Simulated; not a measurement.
How long does r²SCAN take for CHBCu2?

CHBCu2 (SMILES B=[C+][Cu-][Cu]) has 5 atoms, and is taken here as neutral and with spin multiplicity 1. A run at the r²SCAN-D4/def2-SVP level (95 basis functions) needed 3.6 s, on 2 threads of an Arm Neoverse V1. Every run below took under ten seconds.

Neighbour distances: Cu–Cu 2.40 Å, Cu–C 1.90 Å, B–C 1.38 Å, B–H 1.15 Å. Single points, computed with an electronic-structure code. Each run used 2 threads of an Arm Neoverse V1.

Method     Basis                    Energy (hartree)  Wall time  Notes
r²SCAN-D4  def2-SVP (95 functions)  −3343.82170       3.6 s      no search from other starts
HF         STO-3G (47 functions)    −3302.87684       4.2 s

No cost ratio is given, since the runs differ in settings.

The r²SCAN-D4/def2-SVP run was launched with:
    dft run input.yaml --threads 2 --pin off --max-ram 4350MiB --events-out events.jsonl --progress --plain --runs-dir runs

Times are wall-clock times, each measured once on a host shared with other jobs, which makes it rough. The times of the program are those of a development build of December 2026. Unless noted, its times include a search for a lower state from other starts. The results hold for the settings shown, and need not be converged.
